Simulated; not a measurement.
# The cost of calculations on In62GeP64

The system is a supercell of composition In62GeP64 with a charge of −2 per cell. A run at the HSE06 level (127 atoms, 1×1×1 shifted k mesh) finished in 99 s, on one NVIDIA H100 GPU and 4 threads of an AMD EPYC 7R13 (Zen 3). Every run below took under five minutes.

Cell: 127 atoms, edges of 16.711 Å, angles of 60°, 25.98 Å³ per atom. Single points with forces, computed with an electronic-structure code. Settings: a 1×1×1 shifted k mesh; no spin polarisation. Each one ran with one NVIDIA H100 GPU and 4 threads of an AMD EPYC 7R13 (Zen 3).

| Method | Basis | Gap (eV) | Largest force (eV/Å) | Wall time |
| --- | --- | --- | --- | --- |
| r²SCAN | PAW (an earlier set), 500 eV | 1.13 | 0.275 | 5.8 s |
| HSE06 | PAW (an earlier set), 420 eV | – | 0.322 | 99 s |

No ratio is drawn from the two times, since the runs differ in settings. At one k point in this cell, the results of HSE06 may be off.

Each time is the wall time of a single run on a host shared with other jobs, which makes it rough. Other jobs may have used the GPU too. The program was a development build of December 2026, and later builds may differ in speed. Gaps lie between the cell's highest filled and lowest empty level on the k mesh. The results hold for the settings shown, and need not be converged.
